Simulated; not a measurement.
# ZnN4H14O2 at 9 levels of theory: results, times and hardware

ZnN4H14O2 has 21 atoms, and is taken here as neutral and with spin multiplicity 1. A run at the RPA@PBE/def2-TZVP level (318 basis functions) needed 15 s, on 4 threads of an Arm Neoverse V2, building on an earlier run. Every run below took under a minute.

Neighbour distances: Zn–O 2.00 Å, Zn–N 2.23 to 2.35 Å, O–H 0.96 Å, N–H 1.02 to 1.04 Å. Single points, computed with an electronic-structure code. Settings: no search from other starts. Each one ran with 4 threads of an Arm Neoverse V2.

| Method | Basis | Energy (hartree) | Correlation energy (hartree) | HOMO–LUMO gap (eV) | Dipole (D) | Wall time | Notes |
| --- | --- | --- | --- | --- | --- | --- | --- |
| BLYP-D4 | def2-TZVP (318 functions) | −2157.52012 | – | 3.93 | – | 4.2 s | started from an earlier run |
| PBE-D4 | def2-TZVP (318 functions) | −2156.83185 | – | 4.04 | 3.26 | 5.5 s | started from an earlier run; also forces |
| r²SCAN-D4 | def2-TZVP (318 functions) | −2157.32136 | – | 4.95 | – | 8.0 s | started from an earlier run |
| HF | STO-3G (62 functions) | −2127.80619 | – | 11.12 | – | 0.85 s |  |
| PBE0-D4 | def2-TZVP (318 functions) | −2156.86581 | – | 6.43 | – | 9.0 s | started from an earlier run |
| r²SCANh-D4 | def2-TZVP (318 functions) | −2157.28348 | – | 5.81 | – | 12 s | started from an earlier run |
| ωB97M-V | def2-TZVP (318 functions) | −2157.27215 | – | 10.19 | – | 22 s | started from an earlier run |
| MP2 | def2-TZVP (318 functions) | −2155.54226 | −1.84343 | – | – | 9.0 s | 15 frozen orbitals; started from an earlier run |
| RPA@PBE | def2-TZVP (318 functions) | −2156.35269 | −2.76667 | – | – | 15 s | 15 frozen orbitals; started from an earlier run |

No ratio to PBE-D4/def2-TZVP is drawn for the higher levels, since the runs differ in settings.

The RPA@PBE/def2-TZVP run was launched with `dft run in.yaml --threads 4 --pin off --events-out ev --progress --plain --max-ram 4787MiB`.

Times are wall-clock times, each measured once on a host shared with other jobs, which makes it rough. The program was a development build of December 2026, and later builds may differ in speed. The results hold for the settings shown, and need not be converged.
